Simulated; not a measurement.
# How long does CCSD(T) take for C3H5BO2?

C3H5BO2 (SMILES BC1OC1C=O) has 11 atoms, and is taken here as neutral and with spin multiplicity 1. A run at the CCSD(T)/def2-SVP level (109 basis functions) needed 12 s, on 2 threads of an Intel Xeon Platinum 8375C (Ice Lake). Every run below took under a minute.

Neighbour distances include: C–O 1.20 to 1.42 Å, C–C 1.49 to 1.50 Å, B–C 1.54 Å, C–H 1.10 to 1.12 Å. Single points, run with an electronic-structure code. Each one ran with 2 threads of an Intel Xeon Platinum 8375C (Ice Lake).

| Method | Basis | Energy (hartree) | Correlation energy (hartree) | Wall time | Notes |
| --- | --- | --- | --- | --- | --- |
| MP2 | def2-TZVPP (256 functions) | −291.99705 | −1.03790 | 9.9 s | 6 frozen orbitals |
| CCSD(T) | def2-SVP (109 functions) | −291.52444 | −0.90772 | 12 s | 6 frozen orbitals |

No ratio is drawn from the two times, since the runs differ in settings.

Another geometry was used too. Neighbour distances include: C–O 1.20 to 1.41 Å, C–C 1.48 to 1.50 Å, B–C 1.56 Å, C–H 1.09 to 1.11 Å. Single point, run with an electronic-structure code. Settings: def2-SVP (109 functions); no search from other starts. r²SCAN-D4 took 1.3 s on 2 threads of an Intel Xeon Platinum 8375C (Ice Lake). Result: energy −292.14828 hartree, HOMO–LUMO gap 3.61 eV.

The CCSD(T)/def2-SVP run was launched with `dft run input.yaml --threads 2 --pin off --max-ram 5220MiB --events-out events.jsonl --progress --plain --runs-dir runs`.

Each time is the wall time of a single run on a shared host, where other jobs can slow it. The program was a development build of December 2026, and later builds may differ in speed. Unless noted, its times include a search for a lower state from other starts. The results hold for the settings shown, and need not be converged.
